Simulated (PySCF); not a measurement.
# How long does PBE0 take for C7H9ClNP?

C7H9ClNP (SMILES CN(C)c1ccc(Cl)cp1) has 19 atoms, and is taken here as neutral and with spin multiplicity 1. An NMR calculation at the PBE0/pcSseg-1 level (229 basis functions) took 35 s in PySCF, on 1 thread of an Intel Xeon 6975P-C (Granite Rapids). Every run below took under a minute.

Neighbour distances include: C–Cl 1.74 Å, C–P 1.73 to 1.78 Å, C–N 1.37 to 1.44 Å, C–C 1.38 to 1.41 Å. NMR calculations, run with PySCF 2.14.0 (with in-house routines). Settings: pcSseg-1 (229 functions); density fitting. Hardware for each run: 1 thread of an Intel Xeon 6975P-C (Granite Rapids).

| Method | Mean C shielding (ppm) | Mean H shielding (ppm) | HOMO–LUMO gap (eV) | Wall time | Notes |
| --- | --- | --- | --- | --- | --- |
| PBE | 65.7 | 26.69 | 2.78 | 51 s |  |
| PBE0 | 67.5 | 26.58 | 4.35 | 35 s | continuum solvent, tetrahydrofuran |

No ratio is drawn from the two times, since the runs differ in settings.

Each time is the wall time of a single run on a host shared with other jobs, which makes it rough. Results belong to these settings; their convergence is not shown here.
